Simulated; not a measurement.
C5H7N3 at 3 levels of theory: results, times and hardware

C5H7N3 (SMILES C=C(C)c1nc[nH]n1) has 15 atoms, and is taken here as neutral and with spin multiplicity 1. A run at the CCSD(T)/def2-SVP level (147 basis functions) needed 38 s, on 4 threads of an Arm Neoverse V2. Every run below took under a minute.

Neighbour distances include: N–N 1.35 Å, C–N 1.32 to 1.38 Å, C–C 1.35 to 1.51 Å, N–H 1.02 Å. Single points, computed with an electronic-structure code. Each one ran with 4 threads of an Arm Neoverse V2.

Method   Basis                       Energy (hartree)  Correlation energy (hartree)  Wall time  Notes
MP2      def2-TZVPP (346 functions)  −358.27022        −1.41170                      11 s       8 frozen orbitals
CCSD(T)  def2-SVP (147 functions)    −357.71068        −1.25294                      38 s       8 frozen orbitals

No ratio is drawn from the two times, since the runs differ in settings.

Another geometry was used too. Neighbour distances include: N–N 1.34 Å, C–N 1.30 to 1.36 Å, C–C 1.33 to 1.50 Å, N–H 1.01 Å. Single point, run with an electronic-structure code. Settings: def2-SVP (147 functions); no search from other starts. r²SCAN-D4 took 2.1 s on 4 threads of an Arm Neoverse V2. Result: energy −358.50745 hartree.

The CCSD(T)/def2-SVP run was launched with:
    dft run input.yaml --threads 4 --pin off --max-ram 7830MiB --events-out events.jsonl --progress --plain --runs-dir runs

Each time is the wall time of a single run on a shared host, where other jobs can slow it. The times of the program are those of a development build of December 2026. Unless noted, its times include a search for a lower state from other starts. Results belong to these settings; their convergence is not shown here.
